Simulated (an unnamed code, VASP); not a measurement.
# How long does r²SCAN take for Rb3BS3?

The system is a periodic cell of composition Rb3BS3. A run at the r²SCAN level (28 atoms, 3×5×3 k mesh) finished in 9.7 min in VASP, on one NVIDIA H100 GPU and 4 MPI ranks on an AMD EPYC 7R13 (Zen 3).

Cell: 28 atoms, space group P2_1/c, edges of 10.215, 6.407 and 13.069 Å, angles of 90°, 103.6° and 90°, 29.69 Å³ per atom. Single point with forces, stress and field gradients, computed with VASP 6.6.1. Settings: plane waves to 460 eV with PAW (B, Rb_sv, S); a 3×5×3 k mesh; no spin polarisation. r²SCAN took 9.7 min on one NVIDIA H100 GPU and 4 MPI ranks on an AMD EPYC 7R13 (Zen 3). Result: gap 3.04 eV, pressure 0.1 GPa, largest force 0.146 eV/Å.

The time of r²SCAN includes a first step with PBE, which took 5.3 min. A busy host probably lengthened the run of r²SCAN.

Starting cell: 28 atoms, space group P2_1/c, edges of 10.215, 6.407 and 13.069 Å, angles of 90°, 103.6° and 90°, 29.69 Å³ per atom. Relaxation of the atoms, run with the unnamed code. Further output: populations, fields on a grid and field gradients. Settings: plane waves to 420 eV with PAW; a 3×5×3 k mesh; no spin polarisation; PBE. Result: gap 2.65 eV.

Each step of the r²SCAN run was launched with `mpirun -np 4 vasp_std > vasp.out`.

Each time is the wall time of a single run on a host shared with other jobs, which makes it rough. Other jobs may have used the GPU too. The unnamed code was a development build of December 2026. Gaps are read on the k mesh, which can miss the band edges. The results hold for the settings shown, and need not be converged.
